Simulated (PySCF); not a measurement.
# C5H10S: results and run times by method

C5H10S (SMILES C1CCSCC1) has 16 atoms, and is taken here as neutral and with spin multiplicity 3, which need not be its ground state. A run at the B3LYP/6-31G* level (108 basis functions) took 44 s in PySCF, on 1 thread of an AMD EPYC 9R14 (Zen 4). Every run below took under five minutes.

Neighbour distances: C–S 1.82 Å, C–C 1.52 to 1.53 Å, C–H 1.09 Å. Single points, run with PySCF 2.14.0. Settings: 6-31G* (108 functions); unrestricted. Each one ran with 1 thread of an AMD EPYC 9R14 (Zen 4).

| Method | Energy (hartree) | Dipole (D) | Wall time |
| --- | --- | --- | --- |
| PBE | −594.08709 | 2.32 | 41 s |
| revPBE | −594.40132 | 2.30 | 41 s |
| TPSS | −594.59771 | 2.31 | 81 s |
| r²SCAN | −594.38460 | 2.32 | 79 s |
| B3LYP | −594.55239 | 2.17 | 44 s |
| M06-2X | −594.40720 | 2.15 | 85 s |
| PBE0 | −594.16115 | 2.23 | 42 s |

At the same numerical settings on the same kind of machine, r²SCAN took about 1.9 times as long as PBE, and PBE0 about as long.

The B3LYP run was launched with `OMP_NUM_THREADS=1 python job.py`.

Times are wall-clock times, each measured once on a shared host, where other jobs can slow it. Results belong to these settings; their convergence is not shown here.
